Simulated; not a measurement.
# The cost of calculations on Zn31Se33

The system is a supercell of composition Zn31Se33 with a charge of −1 per cell. A run at the HSE06 level (64 atoms, 1×1×1 shifted k mesh) needed 82 s, on one NVIDIA GB200 GPU and 8 threads of an Arm Neoverse V2. Every run below took under five minutes.

Cell: 64 atoms, edges of 11.267 Å, angles of 90°, 22.35 Å³ per atom. Single point with forces, populations and analysis of states, run with an electronic-structure code. Settings: plane waves to 420 eV with PAW; a 1×1×1 shifted k mesh; spin-polarised; symmetry off. HSE06 took 82 s on one NVIDIA GB200 GPU and 8 threads of an Arm Neoverse V2. Result: largest force 0.058 eV/Å.

At one k point in this cell, the results of HSE06 may be off.

Starting cell: 64 atoms, edges of 11.267 Å, angles of 90°, 22.35 Å³ per atom. Its atoms' positions may differ from those above. Relaxation of the atoms, computed with an electronic-structure code. Further output: populations. Settings: plane waves to 420 eV with PAW; a 1×1×1 shifted k mesh; spin-polarised; symmetry off. PBEsol took 7.7 s on one NVIDIA GB200 GPU and 8 threads of an Arm Neoverse V2. Result: gap 0.41 eV, net moment 3.00 μB.

The HSE06 run was launched with `dft run in.yaml --threads 8 --pin off --max-ram 118750MiB --runs-dir r --events-out ev --progress --plain --backend cuda --devices 0, --max-vram 170GiB`.

Each time is the wall time of a single run on a host shared with other jobs, which makes it rough. Other jobs may have used the GPU too. The times of the program are those of a development build of December 2026. With spin, its times can include a search for a lower state. Gaps lie between the cell's highest filled and lowest empty level on the k mesh. Results belong to these settings; their convergence is not shown here.
